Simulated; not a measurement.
# GeH4SO: results and run times by method

GeH4SO has 7 atoms, and is taken here as neutral and with spin multiplicity 1. A run at the r²SCAN-D4/def2-SVP level (84 basis functions) finished in 1.2 s, on 2 threads of an Intel Xeon Platinum 8259CL (Cascade Lake). Every run below took under ten seconds.

Neighbour distances: Ge–S 2.26 Å, Ge–O 1.80 Å, S–H 1.32 Å, O–H 0.95 Å. No bond of normal length joins GeH2SO, H and H, which come within 0.79 Å. Single points, computed with an electronic-structure code. Each run used 2 threads of an Intel Xeon Platinum 8259CL (Cascade Lake).
- r²SCAN-D4 (def2-SVP, 84 functions; no search from other starts): 1.2 s; energy −2552.32074 hartree
- HF (STO-3G, 36 functions): 0.20 s; energy −2521.03941 hartree

No cost ratio is given, since the runs differ in settings.

The r²SCAN-D4/def2-SVP run was launched with `dft run input.yaml --threads 2 --pin off --max-ram 4350MiB --events-out events.jsonl --progress --plain --runs-dir runs`.

Each time is the wall time of a single run on a shared host, where other jobs can slow it. The times of the program are those of a development build of December 2026. Unless noted, its times include a search for a lower state from other starts. Results belong to these settings; their convergence is not shown here.
